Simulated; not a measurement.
# C5H5BN2: results and run times by method

C5H5BN2 (SMILES N#CB1C=CC(N)=C1) has 13 atoms, and is taken here as neutral and with spin multiplicity 1. A run at the CCSD(T)/def2-SVP level (137 basis functions) took 35 s, on 2 threads of an Arm Neoverse V2.

Neighbour distances include: C–N 1.16 to 1.34 Å, C–C 1.34 to 1.51 Å, B–C 1.51 to 1.62 Å, N–H 1.01 Å. Single points, run with an electronic-structure code. Each run used 2 threads of an Arm Neoverse V2.

| Method | Basis | Energy (hartree) | Correlation energy (hartree) | Wall time | Notes |
| --- | --- | --- | --- | --- | --- |
| MP2 | def2-TZVPP (318 functions) | −327.18603 | −1.25133 | 11 s | 8 frozen orbitals |
| CCSD(T) | def2-SVP (137 functions) | −326.68813 | −1.12062 | 35 s | 8 frozen orbitals |

No cost ratio is given, since the runs differ in settings.

Another geometry was used too. Neighbour distances include: C–N 1.15 to 1.34 Å, C–C 1.33 to 1.49 Å, B–C 1.51 to 1.61 Å, N–H 1.00 to 1.01 Å. Single point, run with an electronic-structure code. Settings: def2-SVP (137 functions); no search from other starts. r²SCAN-D4 took 2.5 s on 2 threads of an Arm Neoverse V2. Result: energy −327.42502 hartree, HOMO–LUMO gap 1.82 eV.

The CCSD(T)/def2-SVP run was launched with `dft run input.yaml --threads 2 --pin off --max-ram 5220MiB --events-out events.jsonl --progress --plain --runs-dir runs`.

Times are wall-clock times, each measured once on a shared host, where other jobs can slow it. The program was a development build of December 2026, and later builds may differ in speed. Unless noted, its times include a search for a lower state from other starts. The results hold for the settings shown, and need not be converged.
